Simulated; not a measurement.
What PBE and HSE06 cost for NbW17Se35

The system is a supercell of composition NbW17Se35. A run at the HSE06 level (53 atoms, 1×1×1 shifted k mesh) finished in 3.9 min, on one NVIDIA H100 GPU and 2 threads of an AMD EPYC 7R13 (Zen 3), building on an earlier run.

Cell: 53 atoms, edges of 9.750, 9.750 and 12.826 Å, angles of 90°, 90° and 120°, 19.92 Å³ per atom. Single points with forces, run with an electronic-structure code. Settings: spin-polarised; total moment held. Each one ran with one NVIDIA H100 GPU and 2 threads of an AMD EPYC 7R13 (Zen 3).

Method  Basis                         k mesh         Gap (eV)  Largest force (eV/Å)  Net moment (μB)  Wall time  Notes
PBE     PAW (an earlier set), 420 eV  1×1×1          0.09      0.747                 1.00             8.7 s      started from an earlier run
r²SCAN  PAW (an earlier set), 500 eV  1×1×1 shifted  0.28      0.387                 1.00             36 s
HSE06   PAW (an earlier set), 420 eV  1×1×1 shifted  –         0.598                 –                3.9 min    started from an earlier run; also populations, field gradients and analysis of states

No ratio to PBE is drawn for r²SCAN or HSE06, since the runs differ in settings. At one k point in this cell, the results of HSE06 may be off.

Each time is the wall time of a single run on a shared host, where other jobs can slow it. Other jobs may have used the GPU too. The times of the program are those of a development build of December 2026. With spin, its times can include a search for a lower state. Gaps lie between the cell's highest filled and lowest empty level on the k mesh. The 1×1×1 mesh is coarse, and a denser one would cost more. Results belong to these settings; their convergence is not shown here.
